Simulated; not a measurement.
# Si2NHO at 3 levels of theory: results, times and hardware

Si2NHO (SMILES [nH]1[si]2o[si]1=2) has 5 atoms, and is taken here as neutral and with spin multiplicity 1. A run at the CCSD(T)/def2-TZVPP level (160 basis functions) needed 34 s, on 1 thread of an Arm Neoverse V1. Every run below took under a minute.

Neighbour distances: Si–Si 2.60 Å, Si–O 1.74 Å, Si–N 1.79 Å, N–H 1.02 Å. Single points, computed with an electronic-structure code. Each run used 1 thread of an Arm Neoverse V1.

| Method | Basis | Energy (hartree) | Correlation energy (hartree) | HOMO–LUMO gap (eV) | Dipole (D) | Wall time | Notes |
| --- | --- | --- | --- | --- | --- | --- | --- |
| PBE0 | def2-TZVPD (172 functions) | −709.31709 | – | 4.19 | 2.18 | 6.3 s | also forces |
| CCSD(T) | def2-TZVPP (160 functions) | −708.58493 | −0.68024 | – | – | 34 s | 12 frozen orbitals |

No cost ratio is given, since the runs differ in settings.

Another geometry was used too. Neighbour distances: Si–Si 2.58 Å, Si–O 1.68 to 1.69 Å, Si–N 1.76 to 1.77 Å, N–H 1.01 Å. Single point, computed with an electronic-structure code. Settings: def2-SVP (69 functions); no search from other starts. r²SCAN-D4 took 1.9 s on 1 thread of an Arm Neoverse V1. Result: energy −709.20931 hartree.

The CCSD(T)/def2-TZVPP run was launched with `dft run input.yaml --threads 1 --pin off --max-ram 2610MiB --events-out events.jsonl --progress --plain --runs-dir runs`.

Times are wall-clock times, each measured once on a shared host, where other jobs can slow it. The program was a development build of December 2026, and later builds may differ in speed. Unless noted, its times include a search for a lower state from other starts. The results hold for the settings shown, and need not be converged.
